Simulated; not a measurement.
What PBE and CCSD(T) cost for Ti2H4O6

Ti2H4O6 has 12 atoms, and is taken here as neutral and with spin multiplicity 1. A run at the CCSD(T)/def2-SVP level (166 basis functions) finished in 2.0 min, on 4 threads of an Arm Neoverse V2, building on an earlier run. Every run below took under five minutes.

Neighbour distances include: Ti–Ti 2.73 Å, Ti–O 1.62 to 2.13 Å, O–O 1.48 Å, Ti–H 2.12 to 2.15 Å. Single points, computed with an electronic-structure code. Settings: no search from other starts. Each one ran with 4 threads of an Arm Neoverse V2.

Method      Basis                      Energy (hartree)  Correlation energy (hartree)  HOMO–LUMO gap (eV)  Dipole (D)  Wall time  Notes
PBE-D4      def2-TZVP (300 functions)  −2152.29463       –                             3.43                –           4.9 s      started from an earlier run
revPBE-D4   def2-TZVP (300 functions)  −2152.86601       –                             3.46                –           4.9 s      started from an earlier run
r²SCAN-D4   def2-TZVP (300 functions)  −2152.90736       –                             3.84                –           9.5 s      started from an earlier run
HF          def2-TZVP (300 functions)  −2148.67562       –                             14.06               –           6.5 s      started from an earlier run
B3LYP-D4    6-31G (116 functions)      −2152.74415       –                             5.33                –           3.0 s
PBE0-D4     def2-TZVP (300 functions)  −2152.25519       –                             6.05                3.25        13 s       started from an earlier run; also forces
r²SCAN0-D4  def2-TZVP (300 functions)  −2152.72234       –                             6.35                –           13 s       started from an earlier run
MP2         def2-TZVP (300 functions)  −2150.95926       −2.28360                      –                   –           10 s       16 frozen orbitals; started from an earlier run
RPA@PBE     def2-TZVP (300 functions)  −2151.84682       −3.39553                      –                   –           15 s       16 frozen orbitals; started from an earlier run
CCSD(T)     def2-SVP (166 functions)   −2149.75403       −1.89070                      –                   –           2.0 min    16 frozen orbitals; started from an earlier run

No ratio to PBE-D4/def2-TZVP is drawn for the higher levels, because of different settings or a start from an earlier run.

The CCSD(T)/def2-SVP run was launched with:
    dft run in.yaml --threads 4 --pin off --events-out ev --progress --plain --max-ram 4787MiB

Each time is the wall time of a single run on a shared host, where other jobs can slow it. The program was a development build of December 2026, and later builds may differ in speed. The results hold for the settings shown, and need not be converged.
